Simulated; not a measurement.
# Hf16HO31: results and run times by method

The system is a supercell of composition Hf16HO31. A run at the HSE06 level (48 atoms, 1×1×1 shifted k mesh) finished in 1.9 min, on one NVIDIA H100 GPU and 5 threads of an AMD EPYC 7R13 (Zen 3). Every run below took under five minutes.

Cell: 48 atoms, edges of 10.192, 10.353 and 5.271 Å, angles of 90°, 99.6° and 90°, 11.42 Å³ per atom. Single points with forces, populations and analysis of states, run with an electronic-structure code. Settings: a 1×1×1 shifted k mesh; spin-polarised; symmetry off. Each one ran with one NVIDIA H100 GPU and 5 threads of an AMD EPYC 7R13 (Zen 3).

| Method | Basis | Gap (eV) | Largest force (eV/Å) | Net moment (μB) | Wall time |
| --- | --- | --- | --- | --- | --- |
| r²SCAN | PAW, 500 eV | 0.69 | 0.616 | 1.00 | 32 s |
| HSE06 | PAW, 420 eV | 1.27 | 0.748 | 1.00 | 1.9 min |

No cost ratio is given, since the runs differ in settings. At one k point in this cell, the results of HSE06 may be off. The forces show that the atoms are well away from equilibrium.

The HSE06 run was launched with `dft run in.yaml --threads 5 --pin off --max-ram 61750MiB --runs-dir r --events-out ev --progress --plain --backend cuda --devices 0, --max-vram 37GiB`.

Each time is the wall time of a single run on a shared host, where other jobs can slow it. Other jobs may have used the GPU too. The times of the program are those of a development build of December 2026. With spin, its times can include a search for a lower state. Gaps lie between the cell's highest filled and lowest empty level on the k mesh. The 1×1×1 mesh is coarse, and a denser one would cost more. Results belong to these settings; their convergence is not shown here.
